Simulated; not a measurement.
# The cost of calculations on GeSiH4F

GeSiH4F (SMILES [F][GeH2][SiH2+]) has 7 atoms, and is taken here with a charge of +1 and with spin multiplicity 1. A geometry optimisation at the PBE0-D4/def2-TZVP level (140 basis functions) needed 88 s, on 2 threads of an Intel Xeon Platinum 8259CL (Cascade Lake). Every run below took under five minutes.

Neighbour distances: Ge–Si 2.46 Å, Ge–F 1.73 Å, Ge–H 1.51 Å, Si–H 1.47 Å. Single points, run with an electronic-structure code. Each one ran with 1 thread of an Intel Xeon 6975P-C (Granite Rapids).
- r²SCAN-D4 (def2-SVP, 84 functions; no search from other starts): 1.2 s; energy −2467.91130 hartree, HOMO–LUMO gap 2.96 eV
- HF (STO-3G, 36 functions): 0.16 s; energy −2437.52043 hartree

No cost ratio is given, since the runs differ in settings.

Neighbour distances at the start: Ge–Si 2.45 Å, Ge–F 1.73 Å, Ge–H 1.51 Å, Si–H 1.47 Å. Geometry optimisation, run with an electronic-structure code. Settings: def2-TZVP (140 functions). PBE0-D4 took 88 s on 2 threads of an Intel Xeon Platinum 8259CL (Cascade Lake). Result: energy −2468.04802 hartree.

The PBE0-D4/def2-TZVP run was launched with `dft run in.yaml --threads 2 --pin off --events-out ev --progress --plain --max-ram 4352MiB`.

Times are wall-clock times, each measured once on a host shared with other jobs, which makes it rough. The times of the program are those of a development build of December 2026. Unless noted, its times include a search for a lower state from other starts. Results belong to these settings; their convergence is not shown here.
